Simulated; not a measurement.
# What LDA and CCSD(T) cost for CH2BNSe

CH2BNSe has 6 atoms, and is taken here as neutral and with spin multiplicity 1. A run at the CCSD(T)/def2-TZVPP level (169 basis functions) finished in 17 s, on 2 threads of an Intel Xeon 6975P-C (Granite Rapids).

Neighbour distances include: C–Se 1.95 Å, B–Se 2.00 Å, C–N 1.28 Å, B–N 1.45 Å. Single points, run with an electronic-structure code. Each run used 2 threads of an Intel Xeon 6975P-C (Granite Rapids).

| Method | Basis | Energy (hartree) | Correlation energy (hartree) | HOMO–LUMO gap (eV) | Dipole (D) | Wall time | Notes |
| --- | --- | --- | --- | --- | --- | --- | --- |
| LDA | def2-TZVPP (169 functions) | −2515.98091 | – | 2.84 | – | 0.70 s |  |
| BLYP-D4 | def2-TZVPP (169 functions) | −2520.48726 | – | 2.93 | – | 1.1 s |  |
| B97M-V | def2-TZVPP (169 functions) | −2520.04376 | – | 3.55 | – | 4.2 s |  |
| r²SCAN-D4 | def2-TZVPP (169 functions) | −2520.39878 | – | 3.39 | 1.10 | 2.6 s | also forces |
| HSE06-D4 | def2-TZVPP (169 functions) | −2520.04917 | – | 4.29 | – | 1.7 s |  |
| PBE0-D4 | def2-TZVPP (169 functions) | −2520.05272 | – | 5.07 | – | 1.5 s |  |
| r²SCANh-D4 | def2-TZVPP (169 functions) | −2520.38842 | – | 4.18 | – | 2.4 s |  |
| PBE-QIDH | def2-TZVPP (169 functions) | −2519.70948 | – | – | – | 2.9 s | 12 frozen orbitals |
| MP2 | def2-QZVPP (320 functions) | −2519.12089 | −1.04970 | – | – | 10 s | 12 frozen orbitals |
| RPA@PBE | def2-TZVPP (169 functions) | −2519.08468 | −1.11747 | – | – | 2.4 s | 12 frozen orbitals |
| CCSD(T) | def2-TZVPP (169 functions) | −2518.78370 | −0.76496 | – | – | 17 s | 12 frozen orbitals |

On like hardware and at like settings, PBE-QIDH/def2-TZVPP took about 2.5 times as long as BLYP-D4/def2-TZVPP, RPA@PBE/def2-TZVPP about 2.0 times and CCSD(T)/def2-TZVPP about 15 times. No ratio to BLYP-D4/def2-TZVPP is drawn for r²SCAN-D4/def2-TZVPP or MP2/def2-QZVPP, since the runs differ in settings.

The CCSD(T)/def2-TZVPP run was launched with `dft run in.yaml --threads 2 --pin off --events-out ev --progress --plain --max-ram 4352MiB`.

Each time is the wall time of a single run on a host shared with other jobs, which makes it rough. The times of the program are those of a development build of December 2026. Unless noted, its times include a search for a lower state from other starts. The results hold for the settings shown, and need not be converged.
